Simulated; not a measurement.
# CH5BN: results and run times by method

CH5BN has 8 atoms, and is taken here with a charge of +1 and with spin multiplicity 1. A run at the CCSD(T)/def2-TZVPP level (163 basis functions) took 18 s, on 2 threads of an Arm Neoverse V1.

Neighbour distances include: C–N 1.20 Å, B–C 1.63 Å, N–H 1.02 Å, C–H 1.22 Å. Single points, computed with an electronic-structure code. Settings: def2-TZVPP (163 functions). Each one ran with 2 threads of an Arm Neoverse V1.
- PBE-D4: 1.4 s; energy −120.19394 hartree
- r²SCAN-D4: 2.8 s; energy −120.27790 hartree
- B3LYP-D4: 1.7 s; energy −120.36282 hartree
- PBE0-D4: 1.6 s; energy −120.19989 hartree, HOMO–LUMO gap 7.87 eV
- ωB97M-V: 5.5 s; energy −120.28374 hartree
- CCSD(T) (3 frozen orbitals): 18 s; energy −120.07980 hartree, correlation energy −0.52767 hartree

With matching settings and hardware, r²SCAN-D4 took about 2.0 times as long as PBE-D4, ωB97M-V about 4.1 times and CCSD(T) about 13 times.

The CCSD(T) run was launched with `dft run in.yaml --threads 2 --pin off --events-out ev --progress --plain --max-ram 4352MiB`.

Each time is the wall time of a single run on a shared host, where other jobs can slow it. The program was a development build of December 2026, and later builds may differ in speed. Unless noted, its times include a search for a lower state from other starts. Results belong to these settings; their convergence is not shown here.
